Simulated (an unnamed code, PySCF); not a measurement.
# C3H7FSi at 4 levels of theory: results, times and hardware

C3H7FSi (SMILES FC1CC1[SiH3]) has 12 atoms, and is taken here as neutral and with spin multiplicity 1. A run at the CCSD(T)/def2-SVP level (109 basis functions) finished in 6.6 s in the unnamed code, on 2 threads of an Intel Xeon Platinum 8375C (Ice Lake).

Neighbour distances include: Si–C 1.88 Å, C–F 1.37 Å, C–C 1.49 to 1.53 Å, Si–H 1.49 Å. Single points, computed with the unnamed code. Each one ran with 2 threads of an Intel Xeon Platinum 8375C (Ice Lake).

| Method | Basis | Energy (hartree) | Correlation energy (hartree) | Wall time | Notes |
| --- | --- | --- | --- | --- | --- |
| MP2 | def2-TZVPP (264 functions) | −506.97940 | −0.87590 | 5.7 s | 9 frozen orbitals |
| CCSD(T) | def2-SVP (109 functions) | −506.52009 | −0.77140 | 6.6 s | 9 frozen orbitals |

No ratio is drawn from the two times, since the runs differ in settings.

Another geometry was used too. Neighbour distances include: Si–C 1.88 Å, C–F 1.37 Å, C–C 1.49 to 1.51 Å, Si–H 1.46 Å. NMR calculation, computed with PySCF 2.14.0 (with in-house routines). Settings: aug-pcSseg-1 (200 functions); density fitting; continuum solvent, methanol; B3LYP. Result: mean C shielding 150.8 ppm, mean H shielding 29.13 ppm, HOMO–LUMO gap 7.60 eV.

Neighbour distances include: Si–C 1.88 Å, C–F 1.37 Å, C–C 1.49 to 1.51 Å, Si–H 1.46 Å. Single point, run with the unnamed code. Settings: def2-SVP (109 functions); no search from other starts. r²SCAN-D4 took 1.5 s on 2 threads of an Intel Xeon Platinum 8375C (Ice Lake). Result: energy −507.42086 hartree, HOMO–LUMO gap 7.35 eV.

The CCSD(T)/def2-SVP run was launched with `dft run input.yaml --threads 2 --pin off --max-ram 5220MiB --events-out events.jsonl --progress --plain --runs-dir runs`.

Times are wall-clock times, each measured once on a host shared with other jobs, which makes it rough. The unnamed code was a development build of December 2026, and later builds may differ in speed. Unless noted, its times include a search for a lower state from other starts. Results belong to these settings; their convergence is not shown here.
